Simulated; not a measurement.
# The cost of calculations on GaNH2

GaNH2 has 4 atoms, and is taken here as neutral and with spin multiplicity 5, which need not be its ground state. A run at the CCSDTQ/cc-pVDZ level (51 basis functions) finished in 57 s, on one NVIDIA H100 GPU and 2 threads of an AMD EPYC 7R13 (Zen 3).

Neighbour distances: Ga–N 1.89 Å, N–H 1.01 Å. Single points, computed with an electronic-structure code.

| Method | Basis | Energy (hartree) | Correlation energy (hartree) | Wall time | Hardware | Notes |
| --- | --- | --- | --- | --- | --- | --- |
| PBE | cc-pVDZ (51 functions) | −1980.14262 | – | 3.3 s | 1 thread, AMD EPYC 7R13 (Zen 3) | unrestricted |
| revPBE | cc-pVDZ (51 functions) | −1980.35188 | – | 3.5 s | 1 thread, AMD EPYC 7R13 (Zen 3) | unrestricted |
| r²SCAN | cc-pVDZ (51 functions) | −1980.47624 | – | 2.8 s | 1 thread, AMD EPYC 7R13 (Zen 3) | unrestricted |
| HF | cc-pVDZ (51 functions) | −1978.65163 | – | 0.78 s | 1 thread, AMD EPYC 7R13 (Zen 3) | unrestricted |
| B3LYP | cc-pVDZ (51 functions) | −1980.55277 | – | 1.9 s | 1 thread, AMD EPYC 7R13 (Zen 3) | unrestricted |
| PBE0 | cc-pVDZ (51 functions) | −1980.19786 | – | 2.1 s | 1 thread, AMD EPYC 7R13 (Zen 3) | unrestricted |
| ωB97M-V | cc-pVDZ (51 functions) | −1980.37682 | – | 7.0 s | 1 thread, AMD EPYC 7R13 (Zen 3) | unrestricted |
| B2PLYP | cc-pVDZ (51 functions) | −1980.03700 | – | 1.9 s | 1 thread, AMD EPYC 7R13 (Zen 3) | 15 frozen orbitals; unrestricted |
| RPA@PBE | cc-pVDZ (51 functions) | −1978.92570 | −0.29949 | 3.6 s | 1 thread, AMD EPYC 7R13 (Zen 3) | 15 frozen orbitals; unrestricted |
| CCSD(T) | cc-pVDZ (51 functions) | −1978.83633 | −0.18471 | 3.5 s | 1 thread, AMD EPYC 7R13 (Zen 3) | 15 frozen orbitals; unrestricted |
| CCSD(T) | cc-pVTZ (101 functions) | −1978.97151 | −0.22919 | 26 s | 1 × NVIDIA H100 + 2 threads, AMD EPYC 7R13 (Zen 3) | 15 frozen orbitals; unrestricted; also forces |
| CCSDT(Q) | cc-pVDZ (51 functions) | −1978.83709 | −0.18546 | 21 s | 1 thread, AMD EPYC 7R13 (Zen 3) | 15 frozen orbitals; unrestricted |
| CCSDTQ | cc-pVDZ (51 functions) | −1978.83605 | −0.18971 | 57 s | 1 × NVIDIA H100 + 2 threads, AMD EPYC 7R13 (Zen 3) | 15 frozen orbitals; restricted open-shell |

No ratio to PBE/cc-pVDZ is drawn for the higher levels, because of different hardware or settings or searches for a lower state. CCSDT(Q)/cc-pVDZ lies 0.76 millihartree below CCSD(T)/cc-pVDZ. A busy host probably lengthened the run of CCSDTQ/cc-pVDZ.

The CCSDTQ/cc-pVDZ run was launched with `dft run in.yaml --threads 2 --pin off --events-out ev --progress --plain --max-ram 24576MiB --backend cuda --devices 0, --max-vram 18GiB`.

Each time is the wall time of a single run on a host shared with other jobs, which makes it rough. Other jobs may have used the GPU too. The program was a development build of December 2026, and later builds may differ in speed. Unless noted, its times include a search for a lower state from other starts. The results hold for the settings shown, and need not be converged.
